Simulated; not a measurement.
# Timings for CH2BLiN: PBE, CCSD(T) and more

CH2BLiN has 6 atoms, and is taken here as neutral and with spin multiplicity 2. A run at the CCSD(T)/def2-TZVPP level (140 basis functions) took 57 s, on 2 threads of an Arm Neoverse V1. Every run below took under a minute.

Neighbour distances include: C–N 1.42 Å, B–N 1.45 Å, B–C 1.42 Å, Li–N 1.74 Å. The geometry need not be a minimum. Single points, run with an electronic-structure code. Settings: def2-TZVPP (140 functions); unrestricted. Each one ran with 2 threads of an Arm Neoverse V1.
- PBE-D4: 6.0 s; energy −126.23748 hartree
- r²SCAN-D4: 26 s; energy −126.33829 hartree
- B3LYP-D4: 22 s; energy −126.43256 hartree
- PBE0-D4: 4.5 s; energy −126.24778 hartree
- ωB97M-V: 14 s; energy −126.35791 hartree
- CCSD(T) (3 frozen orbitals): 57 s; energy −126.12709 hartree, correlation energy −0.52849 hartree

No ratio to PBE-D4 is drawn for the higher levels, because of different settings or searches for a lower state.

The CCSD(T) run was launched with `dft run in.yaml --threads 2 --pin off --events-out ev --progress --plain --max-ram 4352MiB`.

Each time is the wall time of a single run on a shared host, where other jobs can slow it. The times of the program are those of a development build of December 2026. Unless noted, its times include a search for a lower state from other starts. Results belong to these settings; their convergence is not shown here.
